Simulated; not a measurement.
# CH6AsCuSe at 7 levels of theory: results, times and hardware

CH6AsCuSe has 10 atoms, and is taken here as neutral and with spin multiplicity 3, which need not be its ground state. A run at the CCSD(T)/def2-SVP level (139 basis functions) needed 2.4 min, on 4 threads of an Arm Neoverse V2, building on an earlier run. Every run below took under five minutes.

Neighbour distances include: Cu–Se 2.36 Å, Cu–As 2.44 Å, C–Se 1.97 Å, As–H 1.53 to 1.58 Å. Single points, computed with an electronic-structure code. Settings: unrestricted; no search from other starts; started from an earlier run. Each one ran with 4 threads of an Arm Neoverse V2.

| Method | Basis | Energy (hartree) | Correlation energy (hartree) | Wall time | Notes |
| --- | --- | --- | --- | --- | --- |
| PBE-D4 | def2-TZVP (208 functions) | −6318.64396 | – | 6.0 s |  |
| r²SCAN-D4 | def2-TZVP (208 functions) | −6319.57856 | – | 13 s |  |
| BHLYP-D4 | def2-TZVP (208 functions) | −6319.50158 | – | 20 s |  |
| PBE0-D4 | def2-TZVP (208 functions) | −6318.77839 | – | 11 s |  |
| PBE-QIDH | def2-TZVP (208 functions) | −6317.80083 | – | 27 s | 28 frozen orbitals |
| MP2 | def2-TZVP (208 functions) | −6315.42464 | −1.14726 | 11 s | 28 frozen orbitals |
| CCSD(T) | def2-SVP (139 functions) | −6314.40127 | −0.97702 | 2.4 min | 28 frozen orbitals |

No ratio to PBE-D4/def2-TZVP is drawn for the higher levels, because of different settings or a start from an earlier run. The T1 diagnostic reaches 0.056, so coupled cluster is less dependable here than usual.

The CCSD(T)/def2-SVP run was launched with `dft run in.yaml --threads 4 --pin off --events-out ev --progress --plain --max-ram 4787MiB`.

Times are wall-clock times, each measured once on a host shared with other jobs, which makes it rough. The program was a development build of December 2026, and later builds may differ in speed. The results hold for the settings shown, and need not be converged.
